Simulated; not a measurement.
# How long does CCSD(T) take for C2H3NS?

C2H3NS has 7 atoms, and is taken here as neutral and with spin multiplicity 1. A run at the CCSD(T)/def2-TZVPP level (177 basis functions) took 40 s, on 2 threads of an Arm Neoverse V1.

Neighbour distances: C–S 1.81 Å, C–N 1.17 to 1.41 Å, S–H 1.34 Å, C–H 1.09 Å. Single points, run with an electronic-structure code. Settings: def2-TZVPP (177 functions). Hardware for each run: 2 threads of an Arm Neoverse V1.
- PBE-D4: 1.7 s; energy −530.63198 hartree
- r²SCAN-D4: 3.9 s; energy −530.85780 hartree
- B3LYP-D4: 2.6 s; energy −530.99442 hartree
- PBE0-D4: 2.6 s; energy −530.66932 hartree, HOMO–LUMO gap 7.38 eV
- ωB97M-V: 7.0 s; energy −530.89772 hartree
- CCSD(T) (8 frozen orbitals): 40 s; energy −530.21873 hartree, correlation energy −0.73670 hartree

With matching settings and hardware, r²SCAN-D4 took about 2.3 times as long as PBE-D4, ωB97M-V about 4.1 times and CCSD(T) about 24 times.

The CCSD(T) run was launched with `dft run in.yaml --threads 2 --pin off --events-out ev --progress --plain --max-ram 4352MiB`.

Times are wall-clock times, each measured once on a shared host, where other jobs can slow it. The program was a development build of December 2026, and later builds may differ in speed. Unless noted, its times include a search for a lower state from other starts. The results hold for the settings shown, and need not be converged.
